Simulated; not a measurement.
What PBE and CCSD(T) cost for C3N

C3N has 4 atoms, and is taken here with a charge of −1 and with spin multiplicity 3, which need not be its ground state. A run at the CCSD(T)/def2-QZVPPD level (248 basis functions) finished in 74 s, on 4 threads of an AMD EPYC 9R45 (Zen 5). Every run below took under five minutes.

Neighbour distances: C–N 1.22 Å, C–C 1.31 to 1.35 Å. Single points, run with an electronic-structure code. Settings: unrestricted. Each run used 4 threads of an AMD EPYC 9R45 (Zen 5).

Method     Basis                        Energy (hartree)  Correlation energy (hartree)  Wall time  Notes
LDA        def2-TZVPPD                  −167.44074        –                             9.2 s
PBE-D4     def2-TZVPPD                  −168.74243        –                             17 s
r²SCAN-D4  def2-TZVPPD                  −168.84902        –                             33 s
B3LYP-D4   def2-TZVPPD                  −168.95022        –                             16 s
PBE0-D4    def2-SVPD (80 functions)     −168.54897        –                             5.9 s
ωB97M-V    def2-TZVPPD                  −168.88177        –                             65 s
B2PLYP     def2-TZVPPD                  −168.80091        –                             32 s       4 frozen orbitals
CCSD(T)    def2-TZVPPD                  −168.57429        −0.63905                      15 s       4 frozen orbitals
CCSD(T)    def2-QZVPPD (248 functions)  −168.61434        −0.67273                      74 s       4 frozen orbitals

No ratio to PBE-D4/def2-TZVPPD is drawn for the higher levels, because of different settings or searches for a lower state. ⟨S²⟩ of the unrestricted determinant reaches 2.27, against 2.00 for a pure spin state. The T1 diagnostic reaches 0.047, so coupled cluster is less dependable here than usual.

The CCSD(T)/def2-QZVPPD run was launched with:
    dft run input.yaml --threads 4 --pin off --max-ram 10240MiB --backend cpu --events-out ev --progress --plain --runs-dir out

Each time is the wall time of a single run on a host shared with other jobs, which makes it rough. The program was a development build of December 2026, and later builds may differ in speed. Unless noted, its times include a search for a lower state from other starts. Results belong to these settings; their convergence is not shown here.
